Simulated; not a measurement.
# Timings for Na4Te3: PBE, RPA@PBE and more

Na4Te3 has 7 atoms, and is taken here with a charge of −1 and with spin multiplicity 2. A run at the RPA@PBE/def2-SVPD level (177 basis functions) finished in 22 s, on 4 threads of an Arm Neoverse V2, building on an earlier run.

Neighbour distances: Na–Te 2.95 to 2.99 Å, Na–Na 3.16 Å. Single points, computed with an electronic-structure code. Settings: unrestricted; core potential; started from an earlier run. Hardware for each run: 4 threads of an Arm Neoverse V2.
- PBE-D4 (def2-SVP, 138 functions): 23 s; energy −1452.83641 hartree
- r²SCAN-D4 (def2-SVP, 138 functions; no search from other starts): 17 s; energy −1453.52669 hartree
- HSE06-D4 (def2-SVP, 138 functions; no search from other starts): 11 s; energy −1452.92820 hartree
- PBE0-D4 (def2-SVP, 138 functions; no search from other starts): 10 s; energy −1452.94933 hartree
- MP2 (def2-SVPD, 177 functions; 16 frozen orbitals; no search from other starts): 13 s; energy −1448.90593 hartree, correlation energy −0.40095 hartree
- RPA@PBE (def2-SVPD, 177 functions; 16 frozen orbitals; no search from other starts): 22 s; energy −1449.14532 hartree, correlation energy −0.71267 hartree

No ratio to PBE-D4/def2-SVP is drawn for the higher levels, since the runs differ in settings.

The RPA@PBE/def2-SVPD run was launched with `dft run in.yaml --threads 4 --pin off --events-out ev --progress --plain --max-ram 4787MiB`.

Times are wall-clock times, each measured once on a host shared with other jobs, which makes it rough. The program was a development build of December 2026, and later builds may differ in speed. Unless noted, its times include a search for a lower state from other starts. The results hold for the settings shown, and need not be converged.
